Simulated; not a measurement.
# Timings for C3H6N: PBE, CCSD(T) and more

C3H6N has 10 atoms, and is taken here with a charge of +1 and with spin multiplicity 1. A run at the CCSD(T)/def2-TZVPP level (208 basis functions) finished in 44 s, on 2 threads of an Intel Xeon Platinum 8488C (Sapphire Rapids).

Neighbour distances: C–N 1.25 to 1.47 Å, C–C 1.28 Å, N–H 1.02 Å, C–H 1.09 Å. Single points, run with an electronic-structure code. Settings: def2-TZVPP (208 functions). Hardware for each run: 2 threads of an Intel Xeon Platinum 8488C (Sapphire Rapids).
- PBE-D4: 1.4 s; energy −172.20971 hartree
- r²SCAN-D4: 2.3 s; energy −172.32552 hartree
- B3LYP-D4: 1.9 s; energy −172.44561 hartree
- PBE0-D4: 1.8 s; energy −172.22304 hartree, HOMO–LUMO gap 7.63 eV
- ωB97M-V: 4.8 s; energy −172.34676 hartree
- CCSD(T) (4 frozen orbitals): 44 s; energy −172.05889 hartree, correlation energy −0.73541 hartree

With matching settings and hardware, r²SCAN-D4 took about 1.6 times as long as PBE-D4, ωB97M-V about 3.4 times and CCSD(T) about 31 times.

The CCSD(T) run was launched with `dft run in.yaml --threads 2 --pin off --events-out ev --progress --plain --max-ram 4352MiB`.

Times are wall-clock times, each measured once on a shared host, where other jobs can slow it. The program was a development build of December 2026, and later builds may differ in speed. Unless noted, its times include a search for a lower state from other starts. The results hold for the settings shown, and need not be converged.
